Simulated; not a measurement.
# CBBrO: results and run times by method

CBBrO (SMILES O=C=BBr) has 4 atoms, and is taken here as neutral and with spin multiplicity 1. A run at the CCSD(T)/def2-TZVPP level (141 basis functions) needed 95 s, on 1 thread of an Intel Xeon at 2.5 GHz (Skylake/Cascade Lake). Every run below took under five minutes.

Neighbour distances: B–Br 1.83 Å, C–O 1.18 Å, B–C 1.42 Å. Single points, run with an electronic-structure code. Hardware for each run: 1 thread of an Intel Xeon at 2.5 GHz (Skylake/Cascade Lake).

| Method | Basis | Energy (hartree) | HOMO–LUMO gap (eV) | Wall time | Notes |
| --- | --- | --- | --- | --- | --- |
| r²SCAN-D4 | def2-SVP (74 functions) | −2711.75715 | 0.16 | 4.2 s | no search from other starts |
| HF | STO-3G (33 functions) | −2680.17239 | – | 2.6 s |  |

No cost ratio is given, since the runs differ in settings. A busy host probably lengthened the runs of r²SCAN-D4/def2-SVP and HF/STO-3G.

Another geometry was used too. Neighbour distances: B–Br 1.87 Å, C–O 1.16 Å, B–C 1.48 Å. Single point, computed with an electronic-structure code. Settings: def2-TZVPP (141 functions). CCSD(T) (12 frozen orbitals) took 95 s on 1 thread of an Intel Xeon at 2.5 GHz (Skylake/Cascade Lake). Result: energy −2710.58352 hartree, correlation energy −0.78268 hartree.

Another geometry was used too. Neighbour distances: B–Br 1.84 Å, C–O 1.18 Å, B–C 1.39 Å. Single point, run with an electronic-structure code. Settings: def2-TZVPD (171 functions). PBE0 took 10 s on 1 thread of an Intel Xeon at 2.5 GHz (Skylake/Cascade Lake). Result: energy −2711.84934 hartree.

The CCSD(T)/def2-TZVPP run was launched with `dft run input.yaml --threads 1 --pin off --max-ram 2610MiB --events-out events.jsonl --progress --plain --runs-dir runs`.

Times are wall-clock times, each measured once on a shared host, where other jobs can slow it. The times of the program are those of a development build of December 2026. Unless noted, its times include a search for a lower state from other starts. The results hold for the settings shown, and need not be converged.
